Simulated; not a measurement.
# What HF and r²SCAN cost for CH3FMgN

CH3FMgN has 7 atoms, and is taken here with a charge of +1 and with spin multiplicity 1. A run at the r²SCAN-D4/def2-SVP level (75 basis functions) finished in 1.5 s, on 1 thread of an Arm Neoverse V2. Every run below took under ten seconds.

Neighbour distances include: Mg–F 2.15 Å, Mg–N 1.97 Å, C–N 1.23 Å, F–H 0.95 Å. Single points, computed with an electronic-structure code. Hardware for each run: 1 thread of an Arm Neoverse V2.

| Method | Basis | Energy (hartree) | Wall time | Notes |
| --- | --- | --- | --- | --- |
| r²SCAN-D4 | def2-SVP (75 functions) | −393.96297 | 1.5 s | no search from other starts |
| HF | STO-3G (27 functions) | −387.85367 | 0.10 s |  |

No ratio is drawn from the two times, since the runs differ in settings.

The r²SCAN-D4/def2-SVP run was launched with `dft run input.yaml --threads 1 --pin off --max-ram 2610MiB --events-out events.jsonl --progress --plain --runs-dir runs`.

Times are wall-clock times, each measured once on a shared host, where other jobs can slow it. The program was a development build of December 2026, and later builds may differ in speed. Unless noted, its times include a search for a lower state from other starts. Results belong to these settings; their convergence is not shown here.
